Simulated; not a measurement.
# What PBE and r²SCAN cost for LuSi2

The system is a crystal of composition LuSi2. A run at the r²SCAN level (3 atoms, 12×12×12 k mesh) finished in 21 s, on 1 thread of an Intel Xeon 6975P-C (Granite Rapids). Every run below took under a minute.

Cell: 3 atoms, space group R-3m, edges of 5.383 Å, angles of 40.5°, 19.80 Å³ per atom. Single points with forces and stress, run with an electronic-structure code. Settings: a 12×12×12 k mesh; no spin polarisation. Hardware for each run: 1 thread of an Intel Xeon 6975P-C (Granite Rapids).

| Method | Basis | Gap (eV) | Pressure (GPa) | Largest force (eV/Å) | Wall time | Notes |
| --- | --- | --- | --- | --- | --- | --- |
| PBE | PAW, 420 eV | none | 0.0 | 0.000 | 58 s | also bands on a path, DOS, Bader charges, populations and fields on a grid |
| r²SCAN | PAW, 500 eV | none | −1.0 | 0.119 | 21 s |  |

No cost ratio is given, since the runs differ in settings.

The r²SCAN run was launched with `dft run input.yaml --threads 1 --pin off --max-ram 2560MiB --backend cpu --events-out ev --progress --plain --runs-dir out`.

Times are wall-clock times, each measured once on a host shared with other jobs, which makes it rough. The times of the program are those of a development build of December 2026. Results belong to these settings; their convergence is not shown here.
